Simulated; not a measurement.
# The cost of calculations on CH5MgSi

CH5MgSi (SMILES [CH2]1[MgH-][SiH2]1) has 8 atoms, and is taken here with a charge of −1 and with spin multiplicity 3, which need not be its ground state. A run at the PBE0/def2-TZVPD level (160 basis functions) needed 12 s, on 2 threads of an Arm Neoverse V1.

Neighbour distances include: Mg–Si 2.60 Å, Si–C 1.95 Å, Mg–C 2.16 Å, Si–H 1.54 to 1.55 Å. Single point, computed with an electronic-structure code. Settings: def2-TZVPD (160 functions); unrestricted. PBE0 took 12 s on 2 threads of an Arm Neoverse V1. Result: energy −530.31809 hartree.

Another geometry was used too. Neighbour distances include: Mg–Si 2.49 Å, Si–C 1.90 Å, Mg–C 2.14 Å, Si–H 1.54 to 1.56 Å. Single point, run with an electronic-structure code. Settings: def2-SVPD (105 functions); unrestricted; no search from other starts. r²SCAN-D4 took 3.9 s on 2 threads of an Arm Neoverse V1. Result: energy −530.30016 hartree.

The PBE0/def2-TZVPD run was launched with `dft run input.yaml --threads 2 --pin off --max-ram 4350MiB --events-out events.jsonl --progress --plain --runs-dir runs`.

Each time is the wall time of a single run on a shared host, where other jobs can slow it. The times of the program are those of a development build of December 2026. Unless noted, its times include a search for a lower state from other starts. The results hold for the settings shown, and need not be converged.
